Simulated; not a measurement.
# How long does CCSD(T) take for C2H2OS?

C2H2OS has 6 atoms, and is taken here as neutral and with spin multiplicity 1. A run at the CCSD(T)/def2-TZVPP level (163 basis functions) took 26 s, on 2 threads of an Arm Neoverse V2. Every run below took under a minute.

Neighbour distances include: S–O 1.69 Å, C–O 1.30 Å, C–C 1.20 Å, S–H 1.35 Å. Single points, computed with an electronic-structure code. Settings: def2-TZVPP (163 functions). Each one ran with 2 threads of an Arm Neoverse V2.

| Method | Energy (hartree) | Correlation energy (hartree) | HOMO–LUMO gap (eV) | Wall time | Notes |
| --- | --- | --- | --- | --- | --- |
| PBE-D4 | −550.43533 | – | – | 1.4 s |  |
| r²SCAN-D4 | −550.66254 | – | – | 2.8 s |  |
| B3LYP-D4 | −550.80287 | – | – | 1.9 s |  |
| PBE0-D4 | −550.46269 | – | 5.70 | 1.9 s |  |
| ωB97M-V | −550.70623 | – | – | 6.0 s |  |
| CCSD(T) | −550.00366 | −0.76449 | – | 26 s | 8 frozen orbitals |

With matching settings and hardware, r²SCAN-D4 took about 2.1 times as long as PBE-D4, ωB97M-V about 4.5 times and CCSD(T) about 19 times.

Neighbour distances at the start include: S–O 1.69 Å, C–O 1.29 Å, C–C 1.20 Å, S–H 1.35 Å. Geometry optimisations, computed with an electronic-structure code.

| Method | Basis | Energy (hartree) | Dipole (D) | Wall time | Hardware |
| --- | --- | --- | --- | --- | --- |
| r²SCAN-D4 | def2-SVP (70 functions) | −550.34008 | 1.77 | 26 s | 1 thread, Arm Neoverse V2 |
| PBE0-D4 | def2-TZVP (142 functions) | −550.46162 | 1.44 | 21 s | 2 threads, Arm Neoverse V2 |

No cost ratio is given, since the runs differ in hardware and settings.

The CCSD(T)/def2-TZVPP run was launched with `dft run in.yaml --threads 2 --pin off --events-out ev --progress --plain --max-ram 4352MiB`.

Each time is the wall time of a single run on a host shared with other jobs, which makes it rough. The times of the program are those of a development build of December 2026. Unless noted, its times include a search for a lower state from other starts. The results hold for the settings shown, and need not be converged.
